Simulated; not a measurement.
# Si2H5OF at 4 levels of theory: results, times and hardware

Si2H5OF (SMILES F[SiH2][OH+][SiH2]) has 9 atoms, and is taken here with a charge of +1 and with spin multiplicity 2. A run at the CCSD(T)/def2-SVP level (89 basis functions) took 24 s, on 1 thread of an Arm Neoverse V2. Every run below took under a minute.

Neighbour distances: Si–F 1.59 Å, Si–O 1.80 to 1.85 Å, Si–H 1.46 to 1.48 Å, O–H 0.98 Å. Single points, run with an electronic-structure code. Settings: unrestricted. Each run used 1 thread of an Arm Neoverse V2.
- PBE0 (def2-TZVPD, 211 functions; also forces): 20 s; energy −756.51372 hartree
- MP2 (def2-TZVPP, 216 functions; 12 frozen orbitals): 11 s; energy −755.71480 hartree, correlation energy −0.70300 hartree
- CCSD(T) (def2-SVP, 89 functions; 12 frozen orbitals): 24 s; energy −755.16794 hartree, correlation energy −0.59604 hartree

No ratio to PBE0/def2-TZVPD is drawn for MP2/def2-TZVPP or CCSD(T)/def2-SVP, since the runs differ in settings.

Another geometry was used too. Neighbour distances: Si–F 1.58 Å, Si–O 1.76 to 1.87 Å, Si–H 1.44 to 1.45 Å, O–H 0.97 Å. Single point, computed with an electronic-structure code. Settings: def2-SVP (89 functions); unrestricted; no search from other starts. r²SCAN-D4 took 2.1 s on 1 thread of an Intel Xeon 6975P-C (Granite Rapids). Result: energy −756.36728 hartree.

The CCSD(T)/def2-SVP run was launched with `dft run input.yaml --threads 1 --pin off --max-ram 2610MiB --events-out events.jsonl --progress --plain --runs-dir runs`.

Times are wall-clock times, each measured once on a shared host, where other jobs can slow it. The program was a development build of December 2026, and later builds may differ in speed. Unless noted, its times include a search for a lower state from other starts. The results hold for the settings shown, and need not be converged.
